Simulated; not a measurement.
# The cost of calculations on C4H6BNS

C4H6BNS (SMILES Bc1cnc(C)s1) has 13 atoms, and is taken here as neutral and with spin multiplicity 3, which need not be its ground state. A run at the PBE0/def2-SVPD level (195 basis functions) finished in 14 s, on 2 threads of an Intel Xeon Platinum 8488C (Sapphire Rapids). Every run below took under a minute.

Neighbour distances include: C–S 1.74 to 1.75 Å, C–N 1.32 to 1.35 Å, C–C 1.39 to 1.50 Å, B–C 1.52 Å. Single point, run with an electronic-structure code. Settings: def2-SVPD (195 functions); unrestricted. PBE0 took 14 s on 2 threads of an Intel Xeon Platinum 8488C (Sapphire Rapids). Result: energy −633.00682 hartree.

Another geometry was used too. Neighbour distances include: C–S 1.74 to 1.75 Å, C–N 1.29 to 1.34 Å, C–C 1.38 to 1.48 Å, B–C 1.52 Å. Single point, computed with an electronic-structure code. Settings: def2-SVP (132 functions); unrestricted; no search from other starts. r²SCAN-D4 took 4.2 s on 2 threads of an Intel Xeon Platinum 8488C (Sapphire Rapids). Result: energy −633.24670 hartree.

The PBE0/def2-SVPD run was launched with `dft run input.yaml --threads 2 --pin off --max-ram 5220MiB --events-out events.jsonl --progress --plain --runs-dir runs`.

Each time is the wall time of a single run on a host shared with other jobs, which makes it rough. The times of the program are those of a development build of December 2026. Unless noted, its times include a search for a lower state from other starts. Results belong to these settings; their convergence is not shown here.
